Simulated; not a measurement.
# How long does r²SCAN take for PtCOCl2?

The system is a crystal of composition PtCOCl2. A run at the r²SCAN level (20 atoms, 3×3×9 k mesh) took 73 s, on 2 threads of an Arm Neoverse V2. Every run below took under ten minutes.

Cell: 20 atoms, space group P4_2/m, edges of 11.183, 11.183 and 3.525 Å, angles of 90°, 22.04 Å³ per atom. Single points with forces, stress, populations and field gradients, run with an electronic-structure code. Settings: a 3×3×9 k mesh. Hardware for each run: 2 threads of an Arm Neoverse V2.
- PBE+SOC (plane waves to 420 eV with fully relativistic PAW; noncollinear spin; also fields on a grid): 7.1 min; gap 1.33 eV, pressure 1.5 GPa, largest force 0.091 eV/Å
- r²SCAN (plane waves to 500 eV with PAW; no spin polarisation): 73 s; gap 1.59 eV, pressure −0.7 GPa, largest force 1.001 eV/Å

No cost ratio is given, since the runs differ in settings.

The r²SCAN run was launched with `dft run input.yaml --threads 2 --pin off --max-ram 5120MiB --backend cpu --events-out ev --progress --plain --runs-dir out`.

Each time is the wall time of a single run on a shared host, where other jobs can slow it. The times of the program are those of a development build of December 2026. With spin, its times can include a search for a lower state. Gaps are read on the k mesh, which can miss the band edges. The results hold for the settings shown, and need not be converged.
